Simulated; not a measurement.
# The cost of calculations on C4H7NSe

C4H7NSe (SMILES CC[Se]CC#N) has 13 atoms, and is taken here as neutral and with spin multiplicity 1. A run at the r²SCAN-D4/def2-SVP level (137 basis functions) took 1.9 s, on 4 threads of an Arm Neoverse V1. Every run below took under ten seconds.

Neighbour distances: C–Se 1.97 to 2.00 Å, C–N 1.14 Å, C–C 1.43 to 1.52 Å, C–H 1.09 Å. Single points, run with an electronic-structure code. Hardware for each run: 4 threads of an Arm Neoverse V1.

| Method | Basis | Energy (hartree) | Wall time | Notes |
| --- | --- | --- | --- | --- |
| r²SCAN-D4 | def2-SVP (137 functions) | −2612.33659 | 1.9 s | no search from other starts |
| HF | STO-3G (50 functions) | −2580.98054 | 0.20 s |  |

No cost ratio is given, since the runs differ in settings.

The r²SCAN-D4/def2-SVP run was launched with `dft run input.yaml --threads 4 --pin off --max-ram 7830MiB --events-out events.jsonl --progress --plain --runs-dir runs`.

Times are wall-clock times, each measured once on a shared host, where other jobs can slow it. The program was a development build of December 2026, and later builds may differ in speed. Unless noted, its times include a search for a lower state from other starts. The results hold for the settings shown, and need not be converged.
